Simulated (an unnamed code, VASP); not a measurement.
# Timings for Pr: PBE, PBE0 and more

The system is a crystal of composition Pr. A run at the PBE0 level (1 atom, 5×5×5 k mesh) finished in 40 min in VASP, with 1 MPI rank on an Intel Xeon.

Cell: 1 atom, space group Im-3m, edges of 3.633 Å, angles of 109.5°, 36.91 Å³ per atom. Single points with populations and fields on a grid, run with VASP 6.6.1. Settings: plane waves to 520 eV with PAW (Pr); spin-polarised.
- PBE (8×8×8 mesh): 36 s with 1 MPI rank on an Intel Xeon 6975P-C (Granite Rapids); no gap, pressure −3.0 GPa, net moment 2.93 μB
- PBE0 (5×5×5 mesh): 40 min with 1 MPI rank on an Intel Xeon; no gap, pressure 2.4 GPa, net moment 2.90 μB

No ratio is drawn from the two times, since the runs differ in hardware and settings. The time of PBE0 includes a first step with PBE, which took 17 s.

The cell is the same as above. Single points with forces and stress, run with the unnamed code. Settings: a 9×9×9 k mesh.
- PBEsol (all-electron LAPW; no spin polarisation): no gap, pressure −8.5 GPa
- r²SCAN-D3(BJ) (plane waves to 653 eV with norm-conserving potentials; spin-polarised; also DOS and fields on a grid): no gap, pressure −1.1 GPa, net moment 0.56 μB

Each step of the PBE0 run was launched with `mpirun -np 1 vasp_std > vasp.out`.

Times are wall-clock times, each measured once on a shared host, where other jobs can slow it. The unnamed code was a development build of December 2026. Some runs may not have reached the lowest state. The results hold for the settings shown, and need not be converged.
